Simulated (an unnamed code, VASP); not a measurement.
# PbSb: results and run times by method

The system is a crystal of composition PbSb. A run at the HSE06 level (2 atoms, 6×6×4 k mesh) took 37 s in the unnamed code, on 4 threads of an Arm Neoverse V1.

Starting cell: 2 atoms, space group Cmmm, edges of 3.390, 3.390 and 5.453 Å, angles of 90°, 90° and 104.5°, 30.34 Å³ per atom. Relaxations of cell and atoms, run with VASP 6.6.1. Settings: no spin polarisation.

| Method | Basis | k mesh | Relaxed volume (Å³/atom) | Gap (eV) |
| --- | --- | --- | --- | --- |
| LDA | PAW (Pb_d, Sb), 500 eV | 9×9×6 | 27.59 | none |
| r²SCAN | PAW (Pb_d, Sb), 600 eV | 12×12×8 | 29.41 | none |

Another cell: 2 atoms, space group Cmmm, edges of 3.312, 3.312 and 5.671 Å, angles of 90°, 90° and 102.7°, 30.34 Å³ per atom. Single points with forces, stress and populations, run with the unnamed code. Settings: plane waves to 420 eV with PAW; a 6×6×4 k mesh; no spin polarisation. Each one ran with 4 threads of an Arm Neoverse V1.

| Method | Gap (eV) | Pressure (GPa) | Wall time | Notes |
| --- | --- | --- | --- | --- |
| PBE | none | 0.0 | 1.6 s | also fields on a grid |
| HSE06 | none | −1.6 | 37 s | also DOS |

No cost ratio is given, since the runs differ in settings.

The HSE06 run was launched with `dft run input.yaml --threads 4 --pin off --max-ram 8192MiB --backend cpu --events-out ev --progress --plain --runs-dir out`.

Times are wall-clock times, each measured once on a shared host, where other jobs can slow it. The times of the unnamed code are those of a development build of December 2026. Results belong to these settings; their convergence is not shown here.
